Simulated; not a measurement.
# The cost of calculations on C3H9FSn

C3H9FSn (SMILES C[C](C)(F)[SnH3]) has 14 atoms, and is taken here as neutral and with spin multiplicity 1. A run at the r²SCAN-D4/def2-SVP level (127 basis functions) finished in 5.1 s, on 2 threads of an Intel Xeon at 2.5 GHz (Skylake/Cascade Lake).

Neighbour distances include: Sn–C 2.23 Å, C–F 1.39 Å, C–C 1.51 Å, Sn–H 1.67 Å. Single points, run with an electronic-structure code. Each run used 2 threads of an Intel Xeon at 2.5 GHz (Skylake/Cascade Lake).
- r²SCAN-D4 (def2-SVP, 127 functions; no search from other starts; core potential): 5.1 s; energy −433.62830 hartree
- HF (STO-3G, 56 functions): 2.3 s; energy −6178.80311 hartree

No cost ratio is given, since the runs differ in settings.

The r²SCAN-D4/def2-SVP run was launched with `dft run input.yaml --threads 2 --pin off --max-ram 4350MiB --events-out events.jsonl --progress --plain --runs-dir runs`.

Times are wall-clock times, each measured once on a shared host, where other jobs can slow it. The times of the program are those of a development build of December 2026. Unless noted, its times include a search for a lower state from other starts. Results belong to these settings; their convergence is not shown here.
